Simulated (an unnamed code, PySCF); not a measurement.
# The cost of calculations on C5H9BClN

C5H9BClN (SMILES Cl[BH2-][N+]#CCC1CC1) has 17 atoms, and is taken here as neutral and with spin multiplicity 1. A run at the CCSD(T)/def2-SVP level (161 basis functions) finished in 77 s in the unnamed code, on 2 threads of an Intel Xeon at 2.7 GHz.

Neighbour distances include: B–Cl 1.88 Å, C–N 1.16 Å, C–C 1.45 to 1.53 Å, B–N 1.54 Å. Single points, run with the unnamed code. Hardware for each run: 2 threads of an Intel Xeon at 2.7 GHz.

| Method | Basis | Energy (hartree) | Correlation energy (hartree) | Wall time | Notes |
| --- | --- | --- | --- | --- | --- |
| MP2 | def2-TZVPP (385 functions) | −734.63818 | −1.33003 | 32 s | 12 frozen orbitals |
| CCSD(T) | def2-SVP (161 functions) | −734.03881 | −1.18502 | 77 s | 12 frozen orbitals |

No ratio is drawn from the two times, since the runs differ in settings.

Another geometry was used too. Neighbour distances include: B–Cl 1.86 Å, C–N 1.15 Å, B–N 1.48 Å, C–C 1.43 to 1.52 Å. NMR calculation with field gradients, run with PySCF 2.14.0 (with in-house routines). Settings: pcSseg-1 (188 functions); density fitting; PBE0. Result: mean C shielding 151.6 ppm, mean H shielding 30.08 ppm, HOMO–LUMO gap 5.89 eV.

Another geometry was used too. Neighbour distances include: B–Cl 1.86 Å, C–N 1.15 Å, C–C 1.43 to 1.52 Å, B–N 1.48 Å. Single point, computed with the unnamed code. Settings: def2-SVP (161 functions); no search from other starts. r²SCAN-D4 took 3.0 s on 2 threads of an Intel Xeon at 2.7 GHz. Result: energy −735.19341 hartree.

The CCSD(T)/def2-SVP run was launched with `dft run input.yaml --threads 2 --pin off --max-ram 5220MiB --events-out events.jsonl --progress --plain --runs-dir runs`.

Times are wall-clock times, each measured once on a host shared with other jobs, which makes it rough. The times of the unnamed code are those of a development build of December 2026. Unless noted, its times include a search for a lower state from other starts. The results hold for the settings shown, and need not be converged.
